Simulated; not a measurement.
# What r²SCAN and CCSD(T) cost for C4H8BrF

C4H8BrF (SMILES CCC(C)(F)Br) has 14 atoms, and is taken here as neutral and with spin multiplicity 1. A run at the CCSD(T)/def2-SVP level (142 basis functions) needed 27 s, on 4 threads of an Arm Neoverse V2.

Neighbour distances: C–Br 2.01 Å, C–F 1.37 Å, C–C 1.51 to 1.53 Å, C–H 1.10 to 1.11 Å. Single points, computed with an electronic-structure code. Each one ran with 4 threads of an Arm Neoverse V2.
- MP2 (def2-TZVPP, 315 functions; 14 frozen orbitals): 6.9 s; energy −2829.31822 hartree, correlation energy −1.22604 hartree
- CCSD(T) (def2-SVP, 142 functions; 14 frozen orbitals): 27 s; energy −2828.55245 hartree, correlation energy −1.07225 hartree

No cost ratio is given, since the runs differ in settings.

Another geometry was used too. Neighbour distances: C–Br 1.99 Å, C–F 1.37 Å, C–C 1.52 Å, C–H 1.09 Å. Single point, computed with an electronic-structure code. Settings: def2-SVP (142 functions); no search from other starts. r²SCAN-D4 took 1.6 s on 4 threads of an Arm Neoverse V2. Result: energy −2830.60022 hartree.

The CCSD(T)/def2-SVP run was launched with `dft run input.yaml --threads 4 --pin off --max-ram 7830MiB --events-out events.jsonl --progress --plain --runs-dir runs`.

Times are wall-clock times, each measured once on a shared host, where other jobs can slow it. The program was a development build of December 2026, and later builds may differ in speed. Unless noted, its times include a search for a lower state from other starts. Results belong to these settings; their convergence is not shown here.
